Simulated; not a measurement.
# The cost of calculations on HfSiNH4F3

HfSiNH4F3 has 10 atoms, and is taken here as neutral and with spin multiplicity 3, which need not be its ground state. A run at the CCSD(T)/def2-SVP level (126 basis functions) took 2.0 min, on 4 threads of an Arm Neoverse V1, building on an earlier run.

Neighbour distances include: Hf–F 1.93 to 1.95 Å, Hf–N 2.40 Å, Si–N 1.80 Å, Si–H 1.48 to 1.49 Å. Single points, run with an electronic-structure code. Settings: unrestricted; no search from other starts; core potential; started from an earlier run. Each one ran with 4 threads of an Arm Neoverse V1.

| Method | Basis | Energy (hartree) | Correlation energy (hartree) | Wall time | Notes |
| --- | --- | --- | --- | --- | --- |
| PBE-D4 | def2-TZVP (225 functions) | −694.07737 | – | 4.7 s |  |
| r²SCAN-D4 | def2-TZVP (225 functions) | −694.40730 | – | 12 s |  |
| HF | def2-TZVP (225 functions) | −691.90079 | – | 6.0 s |  |
| HSE06-D4 | def2-TZVP (225 functions) | −694.04473 | – | 9.5 s |  |
| PBE0-D4 | def2-TZVP (225 functions) | −694.06819 | – | 9.0 s |  |
| MP2 | def2-TZVP (225 functions) | −693.21466 | −1.31387 | 7.0 s | 9 frozen orbitals |
| CCSD(T) | def2-SVP (126 functions) | −692.41265 | −1.06790 | 2.0 min | 9 frozen orbitals |

No ratio to PBE-D4/def2-TZVP is drawn for the higher levels, because of different settings or a start from an earlier run.

The CCSD(T)/def2-SVP run was launched with `dft run in.yaml --threads 4 --pin off --events-out ev --progress --plain --max-ram 4787MiB`.

Each time is the wall time of a single run on a shared host, where other jobs can slow it. The times of the program are those of a development build of December 2026. Results belong to these settings; their convergence is not shown here.
